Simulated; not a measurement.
How long does CCSD(T) take for C2H3FSeTe?

C2H3FSeTe (SMILES FC([SeH])=C[TeH]) has 8 atoms, and is taken here as neutral and with spin multiplicity 1. A run at the CCSD(T)/def2-TZVPP level (233 basis functions) needed 2.5 min, on 4 threads of an Intel Xeon Platinum 8488C (Sapphire Rapids). Every run below took under five minutes.

Neighbour distances include: C–Te 2.08 Å, C–Se 1.90 Å, C–F 1.34 Å, C–C 1.32 Å. Single points, run with an electronic-structure code. Settings: core potential. Each one ran with 4 threads of an Intel Xeon Platinum 8488C (Sapphire Rapids).

Method      Basis                       Energy (hartree)  Correlation energy (hartree)  HOMO–LUMO gap (eV)  Dipole (D)  Wall time  Notes
LDA         def2-TZVPP (233 functions)  −2842.31464       –                             3.43                –           0.95 s
BLYP-D4     def2-TZVPP (233 functions)  −2847.43207       –                             3.38                –           1.4 s
B97M-V      def2-TZVPP (233 functions)  −2846.98548       –                             3.85                –           5.0 s
r²SCAN-D4   def2-TZVPP (233 functions)  −2847.47592       –                             3.83                0.78        3.0 s      also forces
HSE06-D4    def2-TZVPP (233 functions)  −2847.00378       –                             4.51                –           2.7 s
PBE0-D4     def2-TZVPP (233 functions)  −2847.01100       –                             5.27                –           2.4 s
r²SCAN0-D4  def2-TZVPP (233 functions)  −2847.41388       –                             5.51                –           3.6 s
B2PLYP      def2-TZVPP (233 functions)  −2846.78796       –                             –                   –           4.6 s      16 frozen orbitals
MP2         def2-QZVPP (432 functions)  −2845.65555       −1.81347                      –                   –           18 s       16 frozen orbitals
RPA@PBE     def2-TZVPP (233 functions)  −2845.60379       −1.88944                      –                   –           4.8 s      16 frozen orbitals
CCSD(T)     def2-TZVPP (233 functions)  −2845.13264       −1.34769                      –                   –           2.5 min    16 frozen orbitals

At the same numerical settings on the same kind of machine, B2PLYP/def2-TZVPP took about 3.2 times as long as BLYP-D4/def2-TZVPP, RPA@PBE/def2-TZVPP about 3.3 times and CCSD(T)/def2-TZVPP about 110 times. No ratio to BLYP-D4/def2-TZVPP is drawn for r²SCAN-D4/def2-TZVPP or MP2/def2-QZVPP, since the runs differ in settings.

The CCSD(T)/def2-TZVPP run was launched with:
    dft run in.yaml --threads 4 --pin off --events-out ev --progress --plain --max-ram 10444MiB

Each time is the wall time of a single run on a shared host, where other jobs can slow it. The program was a development build of December 2026, and later builds may differ in speed. Unless noted, its times include a search for a lower state from other starts. Results belong to these settings; their convergence is not shown here.
